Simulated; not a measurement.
# The cost of calculations on Ta2O5

Ta2O5 has 7 atoms, and is taken here as neutral and with spin multiplicity 3, which need not be its ground state. A run at the CCSD(T)/def2-SVP level (134 basis functions) took 4.2 min, on 4 threads of an Arm Neoverse V2, building on an earlier run. Every run below took under five minutes.

Neighbour distances: Ta–Ta 3.05 Å, Ta–O 1.73 to 2.48 Å, O–O 1.46 Å. Single points, computed with an electronic-structure code. Settings: unrestricted; no search from other starts; core potential; started from an earlier run. Each run used 4 threads of an Arm Neoverse V2.

| Method | Basis | Energy (hartree) | Correlation energy (hartree) | Wall time | Notes |
| --- | --- | --- | --- | --- | --- |
| BLYP-D4 | def2-TZVP (235 functions) | −490.45329 | – | 6.0 s |  |
| PBE-D4 | def2-TZVP (235 functions) | −490.19398 | – | 5.5 s |  |
| r²SCAN-D4 | def2-TZVP (235 functions) | −490.37572 | – | 14 s |  |
| PBE0-D4 | def2-TZVP (235 functions) | −490.04974 | – | 10 s |  |
| r²SCANh-D4 | def2-TZVP (235 functions) | −490.29345 | – | 17 s |  |
| MP2 | def2-TZVP (235 functions) | −489.23930 | −1.86290 | 9.5 s | 5 frozen orbitals |
| CCSD(T) | def2-SVP (134 functions) | −488.36879 | −1.51176 | 4.2 min | 5 frozen orbitals |

No ratio to PBE-D4/def2-TZVP is drawn for the higher levels, because of different settings or a start from an earlier run.

The CCSD(T)/def2-SVP run was launched with `dft run in.yaml --threads 4 --pin off --events-out ev --progress --plain --max-ram 4787MiB`.

Each time is the wall time of a single run on a shared host, where other jobs can slow it. The times of the program are those of a development build of December 2026. The results hold for the settings shown, and need not be converged.
